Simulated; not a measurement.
The cost of calculations on SiSbNH6O

SiSbNH6O (SMILES N[SiH](O)[SbH2]) has 10 atoms, and is taken here as neutral and with spin multiplicity 1. A run at the CCSD(T)/def2-TZVPP level (238 basis functions) needed 3.1 min, on 4 threads of an Arm Neoverse V1.

Neighbour distances include: Si–Sb 2.58 Å, Si–O 1.65 Å, Si–N 1.71 Å, Sb–H 1.71 Å. Single points, computed with an electronic-structure code. Settings: core potential. Each run used 4 threads of an Arm Neoverse V1.

Method     Basis                       Energy (hartree)  Correlation energy (hartree)  HOMO–LUMO gap (eV)  Dipole (D)  Wall time  Notes
PBE-D4     def2-TZVPP (238 functions)  −663.17916        –                             4.70                2.20        2.8 s      also forces
r²SCAN-D4  def2-TZVPP (238 functions)  −663.48160        –                             5.19                2.29        4.6 s      also forces
B3LYP-D4   def2-TZVPP (238 functions)  −663.60176        –                             6.12                2.12        4.6 s      also forces
PBE0-D4    def2-TZVPP (238 functions)  −663.22412        –                             6.53                –           2.9 s
ωB97X-V    def2-TZVPP (238 functions)  −663.37013        –                             10.61               –           8.0 s
B2PLYP     def2-TZVPP (238 functions)  −663.05509        –                             –                   –           5.5 s      11 frozen orbitals
MP2        def2-QZVPP (446 functions)  −662.38919        −1.22212                      –                   –           19 s       11 frozen orbitals
CCSD(T)    def2-TZVPP (238 functions)  −662.14141        −0.99219                      –                   –           3.1 min    11 frozen orbitals

With matching settings and hardware, r²SCAN-D4/def2-TZVPP took about 1.6 times as long as PBE-D4/def2-TZVPP, and B3LYP-D4/def2-TZVPP about 1.6 times. No ratio to PBE-D4/def2-TZVPP is drawn for the other higher levels, since the runs differ in settings.

The CCSD(T)/def2-TZVPP run was launched with:
    dft run in.yaml --threads 4 --pin off --events-out ev --progress --plain --max-ram 10444MiB

Each time is the wall time of a single run on a host shared with other jobs, which makes it rough. The program was a development build of December 2026, and later builds may differ in speed. Unless noted, its times include a search for a lower state from other starts. Results belong to these settings; their convergence is not shown here.
